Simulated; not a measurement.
# C3H8MgO: results and run times by method

C3H8MgO has 13 atoms, and is taken here as neutral and with spin multiplicity 1. A run at the r²SCAN-D4/def2-SVP level (114 basis functions) finished in 7.9 s, on 2 threads of an Intel Xeon at 2.5 GHz (Skylake/Cascade Lake). Every run below took under ten seconds.

Neighbour distances include: Mg–O 1.71 Å, Mg–C 2.07 to 2.68 Å, C–C 1.32 Å, O–H 0.95 Å. Single points, computed with an electronic-structure code. Hardware for each run: 2 threads of an Intel Xeon at 2.5 GHz (Skylake/Cascade Lake).
- r²SCAN-D4 (def2-SVP, 114 functions; no search from other starts): 7.9 s; energy −394.06869 hartree
- HF (STO-3G, 37 functions): 1.4 s; energy −387.76185 hartree

No ratio is drawn from the two times, since the runs differ in settings.

The r²SCAN-D4/def2-SVP run was launched with `dft run input.yaml --threads 2 --pin off --max-ram 4350MiB --events-out events.jsonl --progress --plain --runs-dir runs`.

Each time is the wall time of a single run on a shared host, where other jobs can slow it. The times of the program are those of a development build of December 2026. Unless noted, its times include a search for a lower state from other starts. Results belong to these settings; their convergence is not shown here.
